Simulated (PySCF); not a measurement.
# The cost of calculations on C7H5N

C7H5N (SMILES C=C1C=CC(C#N)=C1) has 13 atoms, and is taken here as neutral and with spin multiplicity 1. A run at the B3LYP/def2-SVP level (137 basis functions) needed 8.2 s in PySCF, on 1 thread of an Arm Neoverse V1.

Neighbour distances: C–N 1.15 Å, C–C 1.34 to 1.47 Å, C–H 1.07 to 1.08 Å. NMR calculation with field gradients, computed with PySCF 2.14.0 (with in-house routines). Settings: pcSseg-1 (161 functions); density fitting; continuum solvent, chloroform. B97-2 took 21 s on 1 thread of an Arm Neoverse V1. Result: mean C shielding 50.9 ppm, mean H shielding 24.88 ppm, HOMO–LUMO gap 4.05 eV.

The geometry is the same as above. Single point, run with PySCF 2.14.0 (with in-house routines). Settings: def2-SVP (137 functions); density fitting; continuum solvent, chloroform. B3LYP took 8.2 s on 1 thread of an Arm Neoverse V1. Result: energy −324.20602 hartree, HOMO–LUMO gap 3.96 eV, dipole 6.34 D.

Each time is the wall time of a single run on a host shared with other jobs, which makes it rough. Results belong to these settings; their convergence is not shown here.
